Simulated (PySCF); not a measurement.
# Timings for C3H11B2N: PBE0 and B3LYP

C3H11B2N (SMILES BNBC(C)C) has 17 atoms, and is taken here as neutral and with spin multiplicity 1. An NMR calculation at the B3LYP/pcSseg-2 level (370 basis functions) needed 50 s in PySCF, on 1 thread of an Arm Neoverse V2.

Neighbour distances include: B–N 1.42 to 1.43 Å, C–C 1.53 Å, B–C 1.58 Å, N–H 1.02 Å. NMR calculations, run with PySCF 2.14.0 (with in-house routines). Settings: density fitting. Each one ran with 1 thread of an Arm Neoverse V2.
- B3LYP (pcSseg-2, 370 functions): 50 s; mean C shielding 156.1 ppm, mean H shielding 28.67 ppm, HOMO–LUMO gap 6.79 eV
- PBE0 (pcSseg-1, 157 functions; also field gradients): 12 s; mean C shielding 163.4 ppm, mean H shielding 28.52 ppm, HOMO–LUMO gap 7.24 eV

No cost ratio is given, since the runs differ in settings.

Each time is the wall time of a single run on a shared host, where other jobs can slow it. The results hold for the settings shown, and need not be converged.
